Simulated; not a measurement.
# Timings for In5Ga5P10: r²SCAN and HSE06

The system is an interface cell of composition In5Ga5P10. A run at the HSE06 level (20 atoms, 4×4×1 k mesh) finished in 24 s, on one NVIDIA H100 GPU and 4 threads of an AMD EPYC 7R13 (Zen 3). Every run below took under a minute.

Cell: 20 atoms, edges of 3.846, 3.846 and 29.437 Å, angles of 90°. Single points with forces, populations and analysis of states, run with an electronic-structure code. Settings: a 4×4×1 k mesh; no spin polarisation. Each run used one NVIDIA H100 GPU and 4 threads of an AMD EPYC 7R13 (Zen 3).
- r²SCAN (plane waves to 500 eV with PAW): 4.9 s; gap 1.45 eV, largest force 0.063 eV/Å
- HSE06 (plane waves to 420 eV with PAW): 24 s; gap 1.83 eV, largest force 0.039 eV/Å

No cost ratio is given, since the runs differ in settings.

The HSE06 run was launched with `dft run in.yaml --threads 4 --pin off --max-ram 42750MiB --runs-dir r --events-out ev --progress --plain --backend cuda --devices 0, --max-vram 37GiB`.

Each time is the wall time of a single run on a host shared with other jobs, which makes it rough. Other jobs may have used the GPU too. The program was a development build of December 2026, and later builds may differ in speed. Gaps lie between the cell's highest filled and lowest empty level on the k mesh. The results hold for the settings shown, and need not be converged.
